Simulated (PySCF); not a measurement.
# The cost of calculations on C5H14Si2

C5H14Si2 (SMILES [SiH3]C([SiH3])C1CCC1) has 21 atoms, and is taken here as neutral and with spin multiplicity 1. An NMR calculation at the PBE0/pcSseg-1 level (203 basis functions) took 1.8 min in PySCF, on 1 thread of an Intel Xeon at 2.5 GHz. Every run below took under five minutes.

Neighbour distances: Si–C 1.89 Å, C–C 1.53 to 1.55 Å, Si–H 1.50 Å, C–H 1.10 to 1.11 Å. NMR calculations, computed with PySCF 2.14.0 (with in-house routines). Settings: pcSseg-1 (203 functions); density fitting. Each run used 1 thread of an Intel Xeon at 2.5 GHz.
- CAM-B3LYP: 2.0 min; mean C shielding 155.5 ppm, mean H shielding 28.84 ppm, HOMO–LUMO gap 10.93 eV
- PBE0 (also field gradients): 1.8 min; mean C shielding 157.4 ppm, mean H shielding 28.71 ppm, HOMO–LUMO gap 8.60 eV

No cost ratio is given, since the runs differ in settings.

Each time is the wall time of a single run on a shared host, where other jobs can slow it. The results hold for the settings shown, and need not be converged.
